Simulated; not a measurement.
# CH6BNSi at 11 levels of theory: results, times and hardware

CH6BNSi has 10 atoms, and is taken here as neutral and with spin multiplicity 1. A run at the CCSD(T)/def2-TZVPP level (219 basis functions) took 76 s, on 2 threads of an Arm Neoverse V2.

Neighbour distances include: Si–N 1.75 Å, C–N 1.27 Å, B–N 1.66 Å, B–C 1.55 Å. Single points, computed with an electronic-structure code. Each one ran with 2 threads of an Arm Neoverse V2.

| Method | Basis | Energy (hartree) | Correlation energy (hartree) | HOMO–LUMO gap (eV) | Dipole (D) | Wall time | Notes |
| --- | --- | --- | --- | --- | --- | --- | --- |
| LDA | def2-TZVPP (219 functions) | −408.52366 | – | 3.74 | – | 1.4 s |  |
| revPBE-D4 | def2-TZVPP (219 functions) | −410.74391 | – | 4.00 | – | 2.4 s |  |
| B97M-V | def2-TZVPP (219 functions) | −410.74725 | – | 4.59 | – | 11 s |  |
| r²SCAN-D4 | def2-TZVPP (219 functions) | −410.71767 | – | 4.45 | 3.24 | 6.0 s | also forces |
| CAM-B3LYP-D4 | def2-TZVPP (219 functions) | −410.76609 | – | 9.04 | – | 3.6 s |  |
| HSE06-D4 | def2-TZVPP (219 functions) | −410.53382 | – | 5.57 | – | 3.3 s |  |
| PBE0-D4 | def2-TZVPP (219 functions) | −410.54822 | – | 6.37 | – | 3.1 s |  |
| PBE-QIDH | def2-TZVPP (219 functions) | −410.43870 | – | – | – | 6.0 s | 8 frozen orbitals |
| MP2 | def2-QZVPP (421 functions) | −410.09182 | −0.63245 | – | – | 20 s | 8 frozen orbitals |
| RPA@PBE | def2-TZVPP (219 functions) | −410.43023 | −1.03519 | – | – | 6.0 s | 8 frozen orbitals |
| CCSD(T) | def2-TZVPP (219 functions) | −410.10644 | −0.66200 | – | – | 76 s | 8 frozen orbitals |

On like hardware and at like settings, PBE-QIDH/def2-TZVPP took about 4.3 times as long as LDA/def2-TZVPP, RPA@PBE/def2-TZVPP about 4.3 times and CCSD(T)/def2-TZVPP about 54 times. No ratio to LDA/def2-TZVPP is drawn for r²SCAN-D4/def2-TZVPP or MP2/def2-QZVPP, since the runs differ in settings.

The CCSD(T)/def2-TZVPP run was launched with `dft run in.yaml --threads 2 --pin off --events-out ev --progress --plain --max-ram 4352MiB`.

Each time is the wall time of a single run on a host shared with other jobs, which makes it rough. The times of the program are those of a development build of December 2026. Unless noted, its times include a search for a lower state from other starts. The results hold for the settings shown, and need not be converged.
